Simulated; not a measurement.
# Ga2N: results and run times by method

Ga2N has 3 atoms, and is taken here with a charge of +1 and with spin multiplicity 3, which need not be its ground state. A run at the CCSD(T)/def2-TZVPP level (127 basis functions) took 8.5 s, on 4 threads of an Arm Neoverse V2, building on an earlier run. Every run below took under a minute.

Neighbour distances: Ga–N 1.92 Å. Single points, computed with an electronic-structure code. Settings: unrestricted; no search from other starts. Hardware for each run: 4 threads of an Arm Neoverse V2.

| Method | Basis | Energy (hartree) | Correlation energy (hartree) | Wall time | Notes |
| --- | --- | --- | --- | --- | --- |
| PBE-D4 | def2-TZVP (127 functions) | −3903.52320 | – | 3.0 s | started from an earlier run |
| r²SCAN-D4 | def2-TZVP (127 functions) | −3904.10166 | – | 29 s | started from an earlier run |
| HF | STO-3G (41 functions) | −3855.52811 | – | 1.1 s |  |
| BHLYP-D4 | def2-TZVP (127 functions) | −3904.09004 | – | 9.5 s | started from an earlier run |
| r²SCAN0-D4 | def2-TZVP (127 functions) | −3904.03708 | – | 32 s | started from an earlier run |
| ωB97M-V | def2-TZVP (127 functions) | −3903.93501 | – | 19 s | started from an earlier run |
| MP2 | def2-TZVP (127 functions) | −3901.22444 | −0.52328 | 2.3 s | 19 frozen orbitals; started from an earlier run |
| RPA@PBE | def2-TZVP (127 functions) | −3901.47822 | −0.84279 | 3.4 s | 19 frozen orbitals; started from an earlier run |
| CCSD(T) | def2-TZVPP (127 functions) | −3901.26174 | −0.56057 | 8.5 s | 19 frozen orbitals; started from an earlier run |

No ratio to PBE-D4/def2-TZVP is drawn for the higher levels, because of different settings or a start from an earlier run. ⟨S²⟩ of the unrestricted determinant reaches 3.44, against 2.00 for a pure spin state.

The CCSD(T)/def2-TZVPP run was launched with `dft run in.yaml --threads 4 --pin off --events-out ev --progress --plain --max-ram 3916MiB`.

Times are wall-clock times, each measured once on a host shared with other jobs, which makes it rough. The program was a development build of December 2026, and later builds may differ in speed. Results belong to these settings; their convergence is not shown here.
